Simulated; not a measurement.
# SbO2 at 3 levels of theory: results, times and hardware

SbO2 (SMILES [O][Sb]=[O]) has 3 atoms, and is taken here as neutral and with spin multiplicity 2. A run at the CCSD(T)/def2-TZVPP level (112 basis functions) took 2.4 min, on 1 thread of an Intel Xeon at 2.5 GHz (Skylake/Cascade Lake). Every run below took under five minutes.

Neighbour distances: Sb–O 1.90 Å. Single points, run with an electronic-structure code. Settings: unrestricted; core potential. Hardware for each run: 1 thread of an Intel Xeon at 2.5 GHz (Skylake/Cascade Lake).
- PBE0 (def2-TZVPD, 136 functions; also forces): 30 s; energy −390.52123 hartree, dipole 3.25 D
- CCSD(T) (def2-TZVPP, 112 functions; 6 frozen orbitals): 2.4 min; energy −389.74617 hartree, correlation energy −0.76915 hartree

No cost ratio is given, since the runs differ in settings. ⟨S²⟩ of the unrestricted determinant reaches 1.48, against 0.75 for a pure spin state. The T1 diagnostic reaches 0.056, so coupled cluster is less dependable here than usual.

Another geometry was used too. Neighbour distances: Sb–O 1.77 Å. Single point, run with an electronic-structure code. Settings: def2-SVP (54 functions); unrestricted; no search from other starts; core potential. r²SCAN-D4 took 3.3 s on 1 thread of an Intel Xeon at 2.5 GHz (Skylake/Cascade Lake). Result: energy −390.47981 hartree.

The CCSD(T)/def2-TZVPP run was launched with `dft run input.yaml --threads 1 --pin off --max-ram 2610MiB --events-out events.jsonl --progress --plain --runs-dir runs`.

Each time is the wall time of a single run on a host shared with other jobs, which makes it rough. The program was a development build of December 2026, and later builds may differ in speed. Unless noted, its times include a search for a lower state from other starts. Results belong to these settings; their convergence is not shown here.
